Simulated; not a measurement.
# CrSb2: results and run times by method

The system is a crystal of composition CrSb2. A relaxation of cell and atoms at the r²SCAN level (6 atoms, 6×6×12 k mesh) needed 6.6 min, on 4 threads of an Arm Neoverse V2.

Starting cell: 6 atoms, space group Pnnm, edges of 6.031, 6.931 and 3.437 Å, angles of 90°, 23.95 Å³ per atom. Relaxations of cell and atoms, run with an electronic-structure code. Further output: populations. Settings: a 6×6×12 k mesh; spin-polarised.

| Method | Basis | Relaxed volume (Å³/atom) | Gap (eV) | Net moment (μB) | Wall time | Hardware |
| --- | --- | --- | --- | --- | --- | --- |
| PBE | PAW, 420 eV | 23.68 | none | 5.65 | 9.1 min | 1 thread, Intel Xeon Platinum 8488C (Sapphire Rapids) |
| r²SCAN | PAW, 500 eV | 23.98 | none | 6.25 | 6.6 min | 4 threads, Arm Neoverse V2 |

No cost ratio is given, since the runs differ in hardware and settings.

The r²SCAN run was launched with `dft run input.yaml --threads 4 --pin off --max-ram 8192MiB --backend cpu --events-out ev --progress --plain --runs-dir out`.

Each time is the wall time of a single run on a shared host, where other jobs can slow it. The times of the program are those of a development build of December 2026. With spin, its times can include a search for a lower state. Some runs may not have reached the lowest state. The results hold for the settings shown, and need not be converged.
